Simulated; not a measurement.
# The cost of calculations on C8H10

C8H10 (SMILES C=CC1=CC(C)=CC1) has 18 atoms, and is taken here as neutral and with spin multiplicity 1. A run at the CCSD(T)/def2-SVP level (162 basis functions) took 2.5 min, on 2 threads of an Arm Neoverse V1. Every run below took under five minutes.

Neighbour distances: C–C 1.35 to 1.51 Å, C–H 1.09 to 1.11 Å. Single points, computed with an electronic-structure code. Each one ran with 2 threads of an Arm Neoverse V1.
- MP2 (def2-TZVPP, 388 functions; 8 frozen orbitals): 36 s; energy −310.12766 hartree, correlation energy −1.29723 hartree
- CCSD(T) (def2-SVP, 162 functions; 8 frozen orbitals): 2.5 min; energy −309.68341 hartree, correlation energy −1.18732 hartree

No cost ratio is given, since the runs differ in settings.

Another geometry was used too. Neighbour distances: C–C 1.33 to 1.50 Å, C–H 1.08 to 1.09 Å. Single point, run with an electronic-structure code. Settings: def2-SVP (162 functions); no search from other starts. r²SCAN-D4 took 5.1 s on 2 threads of an Arm Neoverse V1. Result: energy −310.40899 hartree, HOMO–LUMO gap 3.18 eV.

The CCSD(T)/def2-SVP run was launched with `dft run input.yaml --threads 2 --pin off --max-ram 5220MiB --events-out events.jsonl --progress --plain --runs-dir runs`.

Times are wall-clock times, each measured once on a host shared with other jobs, which makes it rough. The times of the program are those of a development build of December 2026. Unless noted, its times include a search for a lower state from other starts. Results belong to these settings; their convergence is not shown here.
